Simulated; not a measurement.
AlBH4SO: results and run times by method

AlBH4SO has 8 atoms, and is taken here as neutral and with spin multiplicity 1. A run at the CCSD(T)/def2-TZVPP level (202 basis functions) finished in 45 s, on 2 threads of an Arm Neoverse V2. Every run below took under a minute.

Neighbour distances: Al–O 1.72 Å, B–O 1.33 Å, S–H 1.34 Å, B–H 1.21 Å. No bond of normal length joins AlBH2O and H2S, which come within 3.10 Å. Single points, computed with an electronic-structure code. Settings: def2-TZVPP (202 functions). Hardware for each run: 2 threads of an Arm Neoverse V2.

Method     Energy (hartree)  Correlation energy (hartree)  HOMO–LUMO gap (eV)  Wall time  Notes
PBE-D4     −742.79638        –                             –                   1.9 s
r²SCAN-D4  −743.11314        –                             –                   4.0 s
B3LYP-D4   −743.29405        –                             –                   2.2 s
PBE0-D4    −742.85700        –                             5.25                2.9 s
ωB97M-V    −743.15345        –                             –                   8.0 s
CCSD(T)    −742.12171        −0.65647                      –                   45 s       12 frozen orbitals

At the same numerical settings on the same kind of machine, r²SCAN-D4 took about 2.1 times as long as PBE-D4, ωB97M-V about 4.2 times and CCSD(T) about 24 times.

The CCSD(T) run was launched with:
    dft run in.yaml --threads 2 --pin off --events-out ev --progress --plain --max-ram 4352MiB

Times are wall-clock times, each measured once on a shared host, where other jobs can slow it. The times of the program are those of a development build of December 2026. Unless noted, its times include a search for a lower state from other starts. Results belong to these settings; their convergence is not shown here.
